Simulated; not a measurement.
# Timings for CH3GaO: PBE, CCSD(T) and more

CH3GaO has 6 atoms, and is taken here with a charge of +1 and with spin multiplicity 2. A run at the CCSD(T)/def2-TZVPP level (152 basis functions) finished in 2.2 min, on 2 threads of an AMD EPYC 7R32. Every run below took under five minutes.

Neighbour distances: Ga–O 1.78 Å, C–O 1.39 Å, C–H 1.10 Å. Single points, run with an electronic-structure code. Settings: unrestricted. Hardware for each run: 2 threads of an AMD EPYC 7R32.

| Method | Basis | Energy (hartree) | Correlation energy (hartree) | Wall time | Notes |
| --- | --- | --- | --- | --- | --- |
| PBE-D4 | def2-TZVPP (152 functions) | −2039.28603 | – | 19 s |  |
| r²SCAN-D4 | def2-TZVPP (152 functions) | −2039.62821 | – | 39 s |  |
| B3LYP-D4 | def2-TZVPP (152 functions) | −2039.76266 | – | 31 s |  |
| PBE0-D4 | def2-TZVPP (152 functions) | −2039.31853 | – | 22 s |  |
| ωB97M-V | def2-TZVPP (152 functions) | −2039.54573 | – | 48 s |  |
| B2PLYP | def2-TZVPP (152 functions) | −2039.24073 | – | 75 s | 11 frozen orbitals |
| MP2 | def2-QZVPP (293 functions) | −2038.37787 | −0.85134 | 2.3 min | 11 frozen orbitals |
| CCSD(T) | def2-TZVPP (152 functions) | −2038.07843 | −0.59801 | 2.2 min | 11 frozen orbitals |

No ratio to PBE-D4/def2-TZVPP is drawn for the higher levels, because of different settings or searches for a lower state.

The CCSD(T)/def2-TZVPP run was launched with `dft run in.yaml --threads 2 --pin off --events-out ev --progress --plain --max-ram 4352MiB`.

Each time is the wall time of a single run on a host shared with other jobs, which makes it rough. The program was a development build of December 2026, and later builds may differ in speed. Unless noted, its times include a search for a lower state from other starts. The results hold for the settings shown, and need not be converged.
